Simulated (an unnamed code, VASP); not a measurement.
# NaNbCl6: results and run times by method

The system is a crystal of composition NaNbCl6. A relaxation of cell and atoms at the r²SCAN+rVV10 level (8 atoms, 8×4×4 k mesh) finished in 3.0 min in the unnamed code, on 4 threads of an Arm Neoverse V1.

Starting cell: 8 atoms, space group Amm2, edges of 3.359, 8.333 and 8.333 Å, angles of 60.1°, 90° and 90°, 25.28 Å³ per atom. Relaxation of cell and atoms, run with the unnamed code. Further output: fields on a grid. Settings: plane waves to 500 eV with PAW; an 8×4×4 k mesh; no spin polarisation. r²SCAN+rVV10 took 3.0 min on 4 threads of an Arm Neoverse V1. Result: relaxed volume 24.19 Å³/atom, gap 0.03 eV.

The cell is the same as at the start above. Single point with forces, stress and fields on a grid, run with VASP 6.6.1. Settings: plane waves to 500 eV with PAW (Cl, Na_pv, Nb_sv); a 4×4×4 k mesh; no spin polarisation; PBEsol. Result: no gap, pressure −0.1 GPa, largest force 0.022 eV/Å.

The r²SCAN+rVV10 run was launched with `dft run input.yaml --threads 4 --pin off --max-ram 4608MiB --backend cpu --events-out ev --progress --plain --runs-dir out`.

Each time is the wall time of a single run on a shared host, where other jobs can slow it. The times of the unnamed code are those of a development build of December 2026. Gaps are read on the k mesh, which can miss the band edges. The 4×4×4 mesh is coarse, and a denser one would cost more. The results hold for the settings shown, and need not be converged.
